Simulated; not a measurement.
# How long does PBE0 take for Si3PH11?

Si3PH11 has 15 atoms, and is taken here as neutral and with spin multiplicity 1. A geometry optimisation at the PBE0/def2-SVP level (127 basis functions) finished in 31 s, on 4 threads of an Arm Neoverse V2.

Neighbour distances at the start: Si–Si 2.26 to 2.36 Å, P–H 1.42 to 1.43 Å, Si–H 1.49 to 1.51 Å. No bond of normal length joins Si3H8 and PH3, which come within 2.10 Å. Geometry optimisation, run with an electronic-structure code. Settings: def2-SVP (127 functions). PBE0 took 31 s on 4 threads of an Arm Neoverse V2. Result: energy −1215.51497 hartree, dipole 0.77 D.

Neighbour distances at the start: Si–Si 2.36 Å, P–H 1.42 Å, Si–H 1.47 to 1.50 Å. No bond of normal length joins Si3H8 and PH3, which come within 1.86 Å. Geometry optimisation, computed with an electronic-structure code. Settings: def2-SVP (127 functions). B3LYP-D4 took 34 s on 4 threads of an Arm Neoverse V2. Result: energy −1216.13440 hartree, dipole 0.66 D.

The PBE0 run was launched with `dft run input.yaml --threads 4 --pin off --max-ram 5120MiB --backend cpu --events-out ev --progress --plain --runs-dir out`.

Each time is the wall time of a single run on a shared host, where other jobs can slow it. The times of the program are those of a development build of December 2026. Unless noted, its times include a search for a lower state from other starts. The results hold for the settings shown, and need not be converged.
